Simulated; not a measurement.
# What PBEsol and r²SCAN cost for SnSi30C32

The system is a supercell of composition SnSi30C32. A run at the r²SCAN level (63 atoms, 1×1×1 shifted k mesh) took 4.4 s, on one NVIDIA GB200 GPU and 8 threads of an Arm Neoverse V2.

Cell: 63 atoms, edges of 8.714 Å, angles of 90°, 10.50 Å³ per atom. Single point with forces, populations and analysis of states, computed with an electronic-structure code. Settings: plane waves to 500 eV with PAW; a 1×1×1 shifted k mesh; spin-polarised; symmetry off. r²SCAN took 4.4 s on one NVIDIA GB200 GPU and 8 threads of an Arm Neoverse V2. Result: gap 1.05 eV, largest force 0.233 eV/Å, net moment 2.00 μB.

Starting cell: 63 atoms, edges of 8.714 Å, angles of 90°, 10.50 Å³ per atom. Its atoms' positions may differ from those above. Relaxation of the atoms, run with an electronic-structure code. Further output: populations. Settings: plane waves to 420 eV with PAW; a 1×1×1 shifted k mesh; no spin polarisation; symmetry off. PBEsol took 22 s on 8 threads of an Intel Xeon Platinum 8488C (Sapphire Rapids). Result: gap 0.36 eV.

The r²SCAN run was launched with `dft run in.yaml --threads 8 --pin off --max-ram 118750MiB --runs-dir r --events-out ev --progress --plain --backend cuda --devices 0, --max-vram 170GiB`.

Each time is the wall time of a single run on a shared host, where other jobs can slow it. Other jobs may have used the GPU too. The times of the program are those of a development build of December 2026. With spin, its times can include a search for a lower state. Gaps lie between the cell's highest filled and lowest empty level on the k mesh. The 1×1×1 mesh is coarse, and a denser one would cost more. Some runs may not have reached the lowest state. The results hold for the settings shown, and need not be converged.
